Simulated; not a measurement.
# Timings for AlSi2H3O: PBE, CCSD(T) and more

AlSi2H3O has 7 atoms, and is taken here as neutral and with spin multiplicity 1. A run at the CCSD(T)/def2-TZVPP level (199 basis functions) needed 50 s, on 2 threads of an Arm Neoverse V2. Every run below took under a minute.

Neighbour distances include: Si–Si 2.27 Å, Al–Si 2.28 to 2.60 Å, Si–O 1.64 Å, Si–H 1.65 Å. Single points, computed with an electronic-structure code. Settings: def2-TZVPP (199 functions). Each run used 2 threads of an Arm Neoverse V2.

| Method | Energy (hartree) | Correlation energy (hartree) | HOMO–LUMO gap (eV) | Wall time | Notes |
| --- | --- | --- | --- | --- | --- |
| PBE-D4 | −897.97411 | – | – | 2.9 s |  |
| r²SCAN-D4 | −898.35731 | – | – | 6.0 s |  |
| B3LYP-D4 | −898.54217 | – | – | 3.8 s |  |
| PBE0-D4 | −898.04182 | – | 3.56 | 4.0 s |  |
| ωB97M-V | −898.38830 | – | – | 14 s |  |
| CCSD(T) | −897.00918 | −0.60797 | – | 50 s | 16 frozen orbitals |

At the same numerical settings on the same kind of machine, r²SCAN-D4 took about 2.1 times as long as PBE-D4, ωB97M-V about 4.7 times and CCSD(T) about 17 times.

The CCSD(T) run was launched with `dft run in.yaml --threads 2 --pin off --events-out ev --progress --plain --max-ram 4352MiB`.

Times are wall-clock times, each measured once on a shared host, where other jobs can slow it. The program was a development build of December 2026, and later builds may differ in speed. Unless noted, its times include a search for a lower state from other starts. The results hold for the settings shown, and need not be converged.
